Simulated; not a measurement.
# The cost of calculations on Si48C47N

The system is a supercell of composition Si48C47N with a charge of −1 per cell. A run at the HSE06 level (96 atoms, 1×1×1 shifted k mesh) finished in 8.2 min, on 8 threads of an Arm Neoverse V1, building on an earlier run. Every run below took under ten minutes.

Cell: 96 atoms, edges of 10.718, 10.718 and 10.129 Å, angles of 90°, 90° and 120°, 10.50 Å³ per atom. Single points with forces, run with an electronic-structure code. Settings: spin-polarised; total moment held. Each one ran with 8 threads of an Arm Neoverse V1.
- PBE (plane waves to 420 eV with PAW (an earlier set); 2×2×2 shifted mesh; started from an earlier run; also populations, field gradients and analysis of states): 2.2 min; no gap, largest force 0.153 eV/Å, net moment 2.00 μB
- r²SCAN (plane waves to 500 eV with PAW (an earlier set); 1×1×1 shifted mesh): 56 s; no gap, largest force 0.027 eV/Å, net moment 2.00 μB
- HSE06 (plane waves to 420 eV with PAW (an earlier set); 1×1×1 shifted mesh; started from an earlier run; also populations, field gradients and analysis of states): 8.2 min; gap 0.16 eV, largest force 0.084 eV/Å, net moment 2.00 μB

No ratio to PBE is drawn for r²SCAN or HSE06, since the runs differ in settings. At one k point in this cell, the results of HSE06 may be off.

The HSE06 run was launched with `dft run input.yaml --threads 8 --pin off --max-ram 19783MiB --backend cpu --events-out ev --progress --plain --runs-dir out`.

Each time is the wall time of a single run on a shared host, where other jobs can slow it. The program was a development build of December 2026, and later builds may differ in speed. With spin, its times can include a search for a lower state. Gaps lie between the cell's highest filled and lowest empty level on the k mesh. The 1×1×1 mesh is coarse, and a denser one would cost more. The results hold for the settings shown, and need not be converged.
